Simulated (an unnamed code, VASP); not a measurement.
# Timings for Sr2TiMoO6: PBE and r²SCAN

The system is a crystal of composition Sr2TiMoO6. A run at the r²SCAN level (10 atoms, 4×4×4 k mesh) needed 5.5 min in VASP, with 1 MPI rank on an Intel Xeon 6975P-C (Granite Rapids).

Cell: 10 atoms, space group Fm-3m, edges of 5.667 Å, angles of 60°, 12.87 Å³ per atom. Single points with forces, stress and populations, run with VASP 6.6.1. Settings: spin-polarised.
- PBE (plane waves to 600 eV with PAW (Mo_sv, O, Sr_sv, Ti_sv); 6×6×6 mesh): 7.6 min with 1 MPI rank on an Intel Xeon Platinum 8375C (Ice Lake); no gap, pressure −4.9 GPa, largest force 1.167 eV/Å, net moment 0.41 μB
- r²SCAN (plane waves to 520 eV with PAW (Mo_sv, O, Sr_sv, Ti_sv); 4×4×4 mesh; also fields on a grid): 5.5 min with 1 MPI rank on an Intel Xeon 6975P-C (Granite Rapids); no gap, pressure −6.6 GPa, largest force 0.669 eV/Å, net moment 1.99 μB

No ratio is drawn from the two times, since the runs differ in hardware and settings. The forces show that the atoms are well away from equilibrium. The time of r²SCAN includes a first step with PBE, which took 1.7 min.

The starting cell is the same as above. Relaxation of cell and atoms, computed with the unnamed code. Further output: populations. Settings: plane waves to 500 eV with PAW; a 4×4×4 k mesh; spin-polarised; r²SCAN. Result: relaxed volume 12.30 Å³/atom, no gap, net moment 1.66 μB.

Each step of the r²SCAN (VASP) run was launched with `mpirun -np 1 vasp_std > vasp.out`.

Each time is the wall time of a single run on a host shared with other jobs, which makes it rough. The unnamed code was a development build of December 2026. Some runs may not have reached the lowest state. The results hold for the settings shown, and need not be converged.
